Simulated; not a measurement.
# C3H9EuS3: results and run times by method

C3H9EuS3 has 16 atoms, and is taken here as neutral and with spin multiplicity 7, which need not be its ground state. A run at the RPA@PBE/def2-SVP level (219 basis functions) finished in 25 s, on 4 threads of an Arm Neoverse V2, building on an earlier run. Every run below took under ten minutes.

Neighbour distances include: Eu–S 2.69 to 2.72 Å, Eu–C 3.08 to 3.11 Å, C–S 1.82 Å, Eu–H 2.63 to 2.64 Å. Single points, run with an electronic-structure code. Settings: unrestricted; no search from other starts; core potential; started from an earlier run. Each run used 4 threads of an Arm Neoverse V2.
- PBE-D4 (def2-SVP, 219 functions): 13 s; energy −2023.69960 hartree
- r²SCAN-D4 (def2-TZVP, 351 functions): 59 s; energy −2024.73069 hartree
- HF (def2-TZVP, 351 functions): 5.1 min; energy −2019.98690 hartree
- PBE0-D4 (def2-SVP, 219 functions): 26 s; energy −2023.72444 hartree
- MP2 (def2-SVP, 219 functions; 22 frozen orbitals): 37 s; energy −2021.08192 hartree, correlation energy −1.65848 hartree
- RPA@PBE (def2-SVP, 219 functions; 22 frozen orbitals): 25 s; energy −2021.85551 hartree, correlation energy −2.60377 hartree

No ratio to PBE-D4/def2-SVP is drawn for the higher levels, because of different settings or a start from an earlier run. ⟨S²⟩ of the unrestricted determinant reaches 12.69, against 12.00 for a pure spin state.

The RPA@PBE/def2-SVP run was launched with `dft run in.yaml --threads 4 --pin off --events-out ev --progress --plain --max-ram 6963MiB`.

Times are wall-clock times, each measured once on a shared host, where other jobs can slow it. The times of the program are those of a development build of December 2026. Results belong to these settings; their convergence is not shown here.
